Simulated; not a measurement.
# MoReS4 at 2 levels of theory: results, times and hardware

The system is a crystal of composition MoReS4. A run at the r²SCAN level (6 atoms, 12×12×4 k mesh) needed 4.5 min, on 1 thread of an Arm Neoverse V2. Every run below took under five minutes.

Cell: 6 atoms, space group P-6m2, edges of 3.227, 3.227 and 14.103 Å, angles of 90°, 90° and 120°, 21.19 Å³ per atom. Single points with forces, stress and populations, computed with an electronic-structure code. Settings: a 12×12×4 k mesh; spin-polarised. Hardware for each run: 1 thread of an Arm Neoverse V2.

| Method | Basis | Gap (eV) | Pressure (GPa) | Largest force (eV/Å) | Net moment (μB) | Wall time | Notes |
| --- | --- | --- | --- | --- | --- | --- | --- |
| PBE | PAW, 420 eV | none | 0.0 | 0.001 | 0.61 | 4.5 min | also bands on a path, DOS and Bader charges |
| r²SCAN | PAW, 500 eV | none | −1.3 | 0.160 | 0.79 | 4.5 min |  |

No ratio is drawn from the two times, since the runs differ in settings.

The r²SCAN run was launched with `dft run input.yaml --threads 1 --pin off --max-ram 2560MiB --backend cpu --events-out ev --progress --plain --runs-dir out`.

Times are wall-clock times, each measured once on a host shared with other jobs, which makes it rough. The program was a development build of December 2026, and later builds may differ in speed. With spin, its times can include a search for a lower state. Some runs may not have reached the lowest state. Results belong to these settings; their convergence is not shown here.
